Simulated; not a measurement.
# CsPbBr3: results and run times by method

The system is a periodic cell of composition CsPbBr3. A run at the HSE06 level (40 atoms, 1×1×1 k mesh) needed 3.1 min, on 7 threads of an Arm Neoverse V2. Every run below took under five minutes.

Cell: 40 atoms, edges of 11.603 Å, angles of 90°, 39.05 Å³ per atom. Single point with forces, populations and analysis of states, run with an electronic-structure code. Settings: plane waves to 420 eV with PAW; a 1×1×1 k mesh; no spin polarisation. HSE06 took 3.1 min on 7 threads of an Arm Neoverse V2. Result: gap 2.65 eV, largest force 0.252 eV/Å.

Starting cell: 40 atoms, edges of 11.748 Å, angles of 90°, 40.53 Å³ per atom. Relaxation of the atoms and part of the cell, run with an electronic-structure code. Further output: populations. Settings: plane waves to 420 eV with PAW; a 1×1×1 shifted k mesh; no spin polarisation; symmetry off. PBEsol took 2.5 min on 7 threads of an Arm Neoverse V2. Result: relaxed volume 39.05 Å³/atom, gap 3.10 eV.

The HSE06 run was launched with `dft run in.yaml --threads 7 --pin off --max-ram 13300MiB --runs-dir r --events-out ev --progress --plain`.

Times are wall-clock times, each measured once on a shared host, where other jobs can slow it. The times of the program are those of a development build of December 2026. Gaps are read on the k mesh, which can miss the band edges. Results belong to these settings; their convergence is not shown here.
